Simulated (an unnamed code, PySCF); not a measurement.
# How long does CCSD(T) take for C6H6P2?

C6H6P2 (SMILES C=Cc1cpccp1) has 14 atoms, and is taken here as neutral and with spin multiplicity 1. A run at the CCSD(T)/def2-SVP level (150 basis functions) finished in 28 s in the unnamed code, on 4 threads of an Arm Neoverse V2.

Neighbour distances: C–P 1.73 to 1.76 Å, C–C 1.34 to 1.47 Å, C–H 1.09 to 1.10 Å. NMR calculations, run with PySCF 2.14.0 (with in-house routines). Settings: pcSseg-1 (180 functions); density fitting. Each run used 1 thread of an Arm Neoverse V1.
- KT2: mean C shielding 40.6 ppm, mean H shielding 23.54 ppm, HOMO–LUMO gap 2.95 eV
- PBE0 (continuum solvent, dichloromethane): mean C shielding 27.8 ppm, mean H shielding 23.01 ppm, HOMO–LUMO gap 4.42 eV

Neighbour distances: C–P 1.73 to 1.76 Å, C–C 1.34 to 1.47 Å, C–H 1.09 to 1.10 Å. Single points, run with the unnamed code. Hardware for each run: 4 threads of an Arm Neoverse V2.
- MP2 (def2-TZVPP, 354 functions; 16 frozen orbitals): 16 s; energy −913.46324 hartree, correlation energy −1.24475 hartree
- CCSD(T) (def2-SVP, 150 functions; 16 frozen orbitals): 28 s; energy −912.85255 hartree, correlation energy −1.12350 hartree

No ratio is drawn from the two times, since the runs differ in settings.

Another geometry was used too. Neighbour distances: C–P 1.73 to 1.76 Å, C–C 1.33 to 1.46 Å, C–H 1.08 to 1.09 Å. Single point, computed with the unnamed code. Settings: def2-SVP (150 functions); no search from other starts. r²SCAN-D4 took 2.1 s on 4 threads of an Arm Neoverse V2. Result: energy −914.33541 hartree.

The CCSD(T)/def2-SVP run was launched with `dft run input.yaml --threads 4 --pin off --max-ram 7830MiB --events-out events.jsonl --progress --plain --runs-dir runs`.

Each time is the wall time of a single run on a host shared with other jobs, which makes it rough. The unnamed code was a development build of December 2026, and later builds may differ in speed. Unless noted, its times include a search for a lower state from other starts. The results hold for the settings shown, and need not be converged.
